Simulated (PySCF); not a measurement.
The cost of calculations on C2ClO2Pt

C2ClO2Pt has 6 atoms, and is taken here with a charge of −1 and with spin multiplicity 1. A run at the B3LYP level (106 basis functions) took 4.4 s in PySCF, on 2 threads of an Arm Neoverse V2, building on an earlier run.

Neighbour distances: Pt–Cl 2.48 Å, Pt–C 1.88 Å, C–O 1.18 Å. Single points with forces, run with PySCF 2.14.0. Settings: Pt def2-SVP with ECP60, Cl def2-SVP, C def2-SVP, O def2-SVP (106 functions); density fitting; started from an earlier run. Hardware for each run: 2 threads of an Arm Neoverse V2.

Method  Energy (hartree)  HOMO–LUMO gap (eV)  Wall time
BP86    −806.26833        2.42                4.0 s
HF      −803.15915        9.78                2.1 s
B3LYP   −806.10665        3.84                4.4 s
TPSSh   −806.04749        3.30                6.0 s

No ratio to BP86 is drawn for B3LYP or TPSSh, because of a start from an earlier run.

The B3LYP run was launched with:
    OMP_NUM_THREADS=2 python run.py

Times are wall-clock times, each measured once on a host shared with other jobs, which makes it rough. Results belong to these settings; their convergence is not shown here.
